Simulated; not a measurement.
# GaH3Br: results and run times by method

GaH3Br has 5 atoms, and is taken here as neutral and with spin multiplicity 2. A run at the CCSD(T)/def2-TZVPPD level (162 basis functions) needed 43 s, on 4 threads of an Arm Neoverse V1, building on an earlier run.

Neighbour distances: Ga–Br 2.48 Å, Ga–H 1.59 Å. Single points, computed with an electronic-structure code. Settings: unrestricted; no search from other starts; started from an earlier run. Each run used 4 threads of an Arm Neoverse V1.

| Method | Basis | Energy (hartree) | Correlation energy (hartree) | Wall time | Notes |
| --- | --- | --- | --- | --- | --- |
| PBE-D4 | def2-TZVPD (138 functions) | −4500.07215 | – | 4.1 s |  |
| r²SCAN-D4 | def2-TZVPD (138 functions) | −4500.72731 | – | 10 s |  |
| PBE0-D4 | def2-TZVPD (138 functions) | −4500.19416 | – | 6.5 s |  |
| CCSD(T) | def2-TZVPPD (162 functions) | −4497.89888 | −0.55371 | 43 s | 18 frozen orbitals |

No ratio to PBE-D4/def2-TZVPD is drawn for r²SCAN-D4/def2-TZVPD, PBE0-D4/def2-TZVPD or CCSD(T)/def2-TZVPPD, because of different settings or a start from an earlier run.

The CCSD(T)/def2-TZVPPD run was launched with `dft run in.yaml --threads 4 --pin off --events-out ev --progress --plain --max-ram 3916MiB`.

Times are wall-clock times, each measured once on a host shared with other jobs, which makes it rough. The program was a development build of December 2026, and later builds may differ in speed. Results belong to these settings; their convergence is not shown here.
